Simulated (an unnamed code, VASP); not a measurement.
# Ga4AsP3: PBEsol and HSE06

The system is a periodic cell of composition Ga4AsP3. A run at the HSE06 level (64 atoms, 1×1×1 k mesh) finished in 30 s in the unnamed code, on one NVIDIA GB300 GPU and 8 threads of an Arm Neoverse V2.

Cell: 64 atoms, space group P1, edges of 10.985 Å, angles of 90°, 20.71 Å³ per atom. Single point with forces, populations and analysis of states, run with the unnamed code. Settings: plane waves to 420 eV with PAW; a 1×1×1 k mesh; no spin polarisation. HSE06 took 30 s on one NVIDIA GB300 GPU and 8 threads of an Arm Neoverse V2. Result: gap 2.14 eV, largest force 0.082 eV/Å.

The cell is the same as above. Single point with forces, stress and fields on a grid, computed with VASP 6.6.1. Settings: plane waves to 500 eV with PAW (As, Ga_d, P); a 1×1×1 shifted k mesh; no spin polarisation; symmetry off. Result: gap 1.73 eV, pressure 0.0 GPa, largest force 0.027 eV/Å.

The HSE06 run was launched with `dft run in.yaml --threads 8 --pin off --max-ram 118750MiB --runs-dir r --events-out ev --progress --plain --backend cuda --devices 0,`.

Times are wall-clock times, each measured once on a host shared with other jobs, which makes it rough. Other jobs may have used the GPU too. The times of the unnamed code are those of a development build of December 2026. Gaps are read on the k mesh, which can miss the band edges. Results belong to these settings; their convergence is not shown here.
